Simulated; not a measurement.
# The cost of calculations on C6Si4

C6Si4 has 10 atoms, and is taken here as neutral and with spin multiplicity 1. A run at the CCSD(T)/def2-SVP level (156 basis functions) finished in 46 s, on 4 threads of an Arm Neoverse V2, building on an earlier run.

Neighbour distances: Si–Si 2.41 to 2.44 Å, Si–C 1.86 to 2.32 Å, C–C 1.30 to 1.53 Å. Single points, computed with an electronic-structure code. Settings: no search from other starts; started from an earlier run. Each run used 4 threads of an Arm Neoverse V2.
- PBE-D4 (def2-TZVP, 334 functions; also forces): 6.0 s; energy −1385.57782 hartree, HOMO–LUMO gap 1.08 eV, dipole 1.47 D
- r²SCAN-D4 (def2-TZVP, 334 functions): 10 s; energy −1386.16575 hartree, HOMO–LUMO gap 1.23 eV
- CAM-B3LYP-D4 (def2-TZVP, 334 functions): 14 s; energy −1386.25485 hartree, HOMO–LUMO gap 4.35 eV
- LC-ωPBE (def2-TZVP, 334 functions): 8.0 s; energy −1385.72314 hartree, HOMO–LUMO gap 6.23 eV
- PBE0-D4 (def2-TZVP, 334 functions): 12 s; energy −1385.64563 hartree, HOMO–LUMO gap 2.46 eV
- CCSD(T) (def2-SVP, 156 functions; 26 frozen orbitals): 46 s; energy −1383.20354 hartree, correlation energy −1.23269 hartree

No ratio to PBE-D4/def2-TZVP is drawn for the higher levels, since the runs differ in settings.

The CCSD(T)/def2-SVP run was launched with `dft run in.yaml --threads 4 --pin off --events-out ev --progress --plain --max-ram 4787MiB`.

Times are wall-clock times, each measured once on a shared host, where other jobs can slow it. The times of the program are those of a development build of December 2026. Results belong to these settings; their convergence is not shown here.
